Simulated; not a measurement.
# How long does r²SCAN take for C3H2N?

C3H2N (SMILES [C-]#CN=C) has 6 atoms, and is taken here with a charge of −1 and with spin multiplicity 1. A run at the r²SCAN-D4/def2-SVPD level (96 basis functions) needed 3.6 s, on 1 thread of an Intel Xeon at 2.5 GHz (Skylake/Cascade Lake). Every run below took under ten seconds.

Neighbour distances: C–N 1.28 to 1.34 Å, C–C 1.24 Å, C–H 1.09 to 1.11 Å. Single points, run with an electronic-structure code. Hardware for each run: 1 thread of an Intel Xeon at 2.5 GHz (Skylake/Cascade Lake).
- r²SCAN-D4 (def2-SVPD, 96 functions; no search from other starts): 3.6 s; energy −169.93516 hartree
- HF (STO-3G, 22 functions): 0.25 s; energy −166.77968 hartree

No ratio is drawn from the two times, since the runs differ in settings.

The r²SCAN-D4/def2-SVPD run was launched with `dft run input.yaml --threads 1 --pin off --max-ram 2610MiB --events-out events.jsonl --progress --plain --runs-dir runs`.

Times are wall-clock times, each measured once on a shared host, where other jobs can slow it. The program was a development build of December 2026, and later builds may differ in speed. Unless noted, its times include a search for a lower state from other starts. The results hold for the settings shown, and need not be converged.
